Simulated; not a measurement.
# CH8SeSi2: results and run times by method

CH8SeSi2 (SMILES [SiH3][SiH2]C[SeH]) has 12 atoms, and is taken here as neutral and with spin multiplicity 1. A run at the CCSD(T)/def2-TZVPP level (275 basis functions) needed 68 s, on 4 threads of an AMD EPYC 9R45 (Zen 5).

Neighbour distances include: C–Se 1.96 Å, Si–Si 2.34 Å, Si–C 1.88 Å, Se–H 1.47 Å. Single points, run with an electronic-structure code. Hardware for each run: 4 threads of an AMD EPYC 9R45 (Zen 5).

| Method | Basis | Energy (hartree) | Correlation energy (hartree) | HOMO–LUMO gap (eV) | Dipole (D) | Wall time | Notes |
| --- | --- | --- | --- | --- | --- | --- | --- |
| LDA | def2-TZVPP (275 functions) | −3017.30797 | – | 4.21 | – | 0.65 s |  |
| revPBE-D4 | def2-TZVPP (275 functions) | −3023.17746 | – | 4.31 | – | 0.95 s |  |
| B97M-V | def2-TZVPP (275 functions) | −3022.89756 | – | 4.77 | – | 3.6 s |  |
| r²SCAN-D4 | def2-TZVPP (275 functions) | −3023.39077 | – | 4.78 | 1.00 | 1.9 s | also forces |
| HSE06-D4 | def2-TZVPP (275 functions) | −3022.89445 | – | 5.49 | – | 1.8 s |  |
| LC-ωPBE | def2-TZVPP (275 functions) | −3022.94903 | – | 11.08 | – | 1.3 s |  |
| PBE0-D4 | def2-TZVPP (275 functions) | −3022.90851 | – | 6.26 | – | 1.6 s |  |
| PBE-QIDH | def2-TZVPP (275 functions) | −3022.40693 | – | – | – | 2.6 s | 20 frozen orbitals |
| MP2 | def2-QZVPP (526 functions) | −3021.37251 | −1.04374 | – | – | 11 s | 20 frozen orbitals |
| RPA@PBE | def2-TZVPP (275 functions) | −3021.44283 | −1.24466 | – | – | 2.1 s | 20 frozen orbitals |
| CCSD(T) | def2-TZVPP (275 functions) | −3021.06168 | −0.80012 | – | – | 68 s | 20 frozen orbitals |

At the same numerical settings on the same kind of machine, PBE-QIDH/def2-TZVPP took about 0.71 times as long as B97M-V/def2-TZVPP, RPA@PBE/def2-TZVPP about 0.59 times and CCSD(T)/def2-TZVPP about 19 times. A ratio under one can come from fewer iterations or a quieter host. No ratio to B97M-V/def2-TZVPP is drawn for MP2/def2-QZVPP, since the runs differ in settings.

The CCSD(T)/def2-TZVPP run was launched with `dft run in.yaml --threads 4 --pin off --events-out ev --progress --plain --max-ram 10444MiB`.

Each time is the wall time of a single run on a host shared with other jobs, which makes it rough. The times of the program are those of a development build of December 2026. Unless noted, its times include a search for a lower state from other starts. Results belong to these settings; their convergence is not shown here.
